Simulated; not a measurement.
# What HF and r²SCAN cost for CH4AlPSi

CH4AlPSi (SMILES [AlH3-][P+]1=[Si]=C1) has 8 atoms, and is taken here as neutral and with spin multiplicity 1. A run at the r²SCAN-D4/def2-SVP level (88 basis functions) needed 1.4 s, on 1 thread of an Intel Xeon 6975P-C (Granite Rapids). Every run below took under ten seconds.

Neighbour distances include: Si–P 2.28 Å, Al–P 2.53 Å, C–P 1.70 Å, Si–C 1.85 Å. Single points, computed with an electronic-structure code. Each one ran with 1 thread of an Intel Xeon 6975P-C (Granite Rapids).

| Method | Basis | Energy (hartree) | Wall time | Notes |
| --- | --- | --- | --- | --- |
| r²SCAN-D4 | def2-SVP (88 functions) | −913.27049 | 1.4 s | no search from other starts |
| HF | STO-3G (36 functions) | −901.11211 | 0.16 s |  |

No cost ratio is given, since the runs differ in settings.

The r²SCAN-D4/def2-SVP run was launched with `dft run input.yaml --threads 1 --pin off --max-ram 2610MiB --events-out events.jsonl --progress --plain --runs-dir runs`.

Times are wall-clock times, each measured once on a shared host, where other jobs can slow it. The times of the program are those of a development build of December 2026. Unless noted, its times include a search for a lower state from other starts. The results hold for the settings shown, and need not be converged.
